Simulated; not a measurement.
# How long does CCSD(T) take for GeSiN2H6F2?

GeSiN2H6F2 (SMILES [NH2][GeH2][Si](N)(F)F) has 12 atoms, and is taken here as neutral and with spin multiplicity 1. A run at the CCSD(T)/def2-TZVPP level (298 basis functions) needed 16 s, on one NVIDIA H100 GPU and 2 threads of an AMD EPYC 7R13 (Zen 3). Every run below took under a minute.

Neighbour distances include: Ge–Si 2.37 Å, Ge–N 1.84 Å, Si–F 1.59 to 1.60 Å, Si–N 1.69 Å. Single points, run with an electronic-structure code. Each one ran with one NVIDIA H100 GPU and 2 threads of an AMD EPYC 7R13 (Zen 3).

| Method | Basis | Energy (hartree) | Correlation energy (hartree) | HOMO–LUMO gap (eV) | Dipole (D) | Wall time | Notes |
| --- | --- | --- | --- | --- | --- | --- | --- |
| PBE-D4 | def2-TZVPP (298 functions) | −2678.85548 | – | 5.09 | 2.67 | 3.2 s | also forces |
| r²SCAN-D4 | def2-TZVPP (298 functions) | −2679.46779 | – | 5.75 | 2.74 | 6.0 s | also forces |
| PBE0-D4 | def2-TZVPP (298 functions) | −2678.94581 | – | 7.35 | – | 6.0 s |  |
| ωB97M-V | def2-TZVPP (298 functions) | −2679.41240 | – | 11.35 | 2.83 | 18 s | also forces |
| ωB97X-V | def2-TZVPP (298 functions) | −2679.30259 | – | 11.77 | – | 13 s |  |
| B2PLYP | def2-TZVPP (298 functions) | −2678.96387 | – | – | – | 14 s | 18 frozen orbitals |
| MP2 | def2-QZVPP (567 functions) | −2677.64205 | −1.65448 | – | – | 13 s | 18 frozen orbitals |
| CCSD(T) | def2-TZVPP (298 functions) | −2677.29327 | −1.37268 | – | – | 16 s | 18 frozen orbitals |

No ratio to PBE-D4/def2-TZVPP is drawn for the higher levels, because of different settings or a GPU on a shared host.

The CCSD(T)/def2-TZVPP run was launched with `dft run in.yaml --threads 2 --pin off --events-out ev --progress --plain --max-ram 32768MiB --backend cuda --devices 0, --max-vram 18GiB`.

Times are wall-clock times, each measured once on a shared host, where other jobs can slow it. Other jobs may have used the GPU too. The program was a development build of December 2026, and later builds may differ in speed. Unless noted, its times include a search for a lower state from other starts. The results hold for the settings shown, and need not be converged.
